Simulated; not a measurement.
# How long does r²SCAN take for Mg3Ir?

The system is a crystal of composition Mg3Ir. A run at the r²SCAN level (8 atoms, 6×6×8 k mesh) finished in 35 s, on 1 thread of an Arm Neoverse V2.

Starting cell: 8 atoms, space group P6_3/m, edges of 6.708, 6.708 and 4.229 Å, angles of 90°, 90° and 120°, 20.60 Å³ per atom. Relaxation of cell and atoms, run with an electronic-structure code. Settings: plane waves to 420 eV with PAW; a 6×6×8 k mesh; no spin polarisation. PBE took 2.5 min on 1 thread of an Arm Neoverse V2. Result: relaxed volume 19.71 Å³/atom, no gap.

Another cell: 8 atoms, space group P6_3/m, edges of 6.518, 6.518 and 4.285 Å, angles of 90°, 90° and 120°, 19.71 Å³ per atom. Single point with forces and stress, run with an electronic-structure code. Settings: plane waves to 500 eV with PAW; a 6×6×8 k mesh; no spin polarisation. r²SCAN took 35 s on 1 thread of an Arm Neoverse V2. Result: no gap, pressure −1.8 GPa, largest force 0.096 eV/Å.

The r²SCAN run was launched with `dft run input.yaml --threads 1 --pin off --max-ram 2560MiB --backend cpu --events-out ev --progress --plain --runs-dir out`.

Each time is the wall time of a single run on a shared host, where other jobs can slow it. The times of the program are those of a development build of December 2026. The results hold for the settings shown, and need not be converged.
